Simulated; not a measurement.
# AlH4SCl: results and run times by method

AlH4SCl has 7 atoms, and is taken here as neutral and with spin multiplicity 1. A geometry optimisation at the B3LYP-D4/def2-SVP level (74 basis functions) finished in 36 s, on 1 thread of an Arm Neoverse V1. Every run below took under a minute.

Neighbour distances at the start: Al–S 2.25 Å, Cl–H 1.34 Å, S–H 1.35 Å, Al–H 1.57 to 1.58 Å. No bond of normal length joins AlH3S and HCl, which come within 2.60 Å. Geometry optimisation, run with an electronic-structure code. Settings: def2-SVP (74 functions). B3LYP-D4 took 36 s on 1 thread of an Arm Neoverse V1. Result: energy −1102.97962 hartree, dipole 1.17 D.

Neighbour distances at the start: Al–S 2.25 Å, Cl–H 1.35 Å, S–H 1.37 Å, Al–H 1.59 to 1.60 Å. No bond of normal length joins AlH3S and HCl, which come within 2.60 Å. Geometry optimisation, computed with an electronic-structure code. Settings: 6-31G* (65 functions). PBE-D4 took 45 s on 1 thread of an Intel Xeon Platinum 8259CL (Cascade Lake). Result: energy −1102.72512 hartree, dipole 4.02 D.

The B3LYP-D4/def2-SVP run was launched with `dft run input.yaml --threads 1 --pin off --max-ram 2048MiB --backend cpu --events-out ev --progress --plain --runs-dir out`.

Each time is the wall time of a single run on a shared host, where other jobs can slow it. The times of the program are those of a development build of December 2026. Unless noted, its times include a search for a lower state from other starts. The results hold for the settings shown, and need not be converged.
